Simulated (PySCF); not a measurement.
# Timings for C2H8BrFSi2: OPBE and PBE0

C2H8BrFSi2 (SMILES FC(C[SiH3])[SiH2]Br) has 14 atoms, and is taken here as neutral and with spin multiplicity 1. An NMR calculation at the PBE0/pcSseg-1 level (180 basis functions) finished in 32 s in PySCF, on 1 thread of an Arm Neoverse V1.

Neighbour distances include: Si–Br 2.21 Å, Si–C 1.91 Å, C–F 1.40 Å, C–C 1.52 Å. NMR calculations, computed with PySCF 2.14.0 (with in-house routines). Settings: pcSseg-1 (180 functions); density fitting. Hardware for each run: 1 thread of an Arm Neoverse V1.

| Method | Mean C shielding (ppm) | Mean H shielding (ppm) | HOMO–LUMO gap (eV) | Wall time | Notes |
| --- | --- | --- | --- | --- | --- |
| OPBE | 135.4 | 27.69 | 5.82 | 31 s |  |
| PBE0 | 134.6 | 27.80 | 7.92 | 32 s | also field gradients |

No ratio is drawn from the two times, since the runs differ in settings.

Each time is the wall time of a single run on a shared host, where other jobs can slow it. Results belong to these settings; their convergence is not shown here.
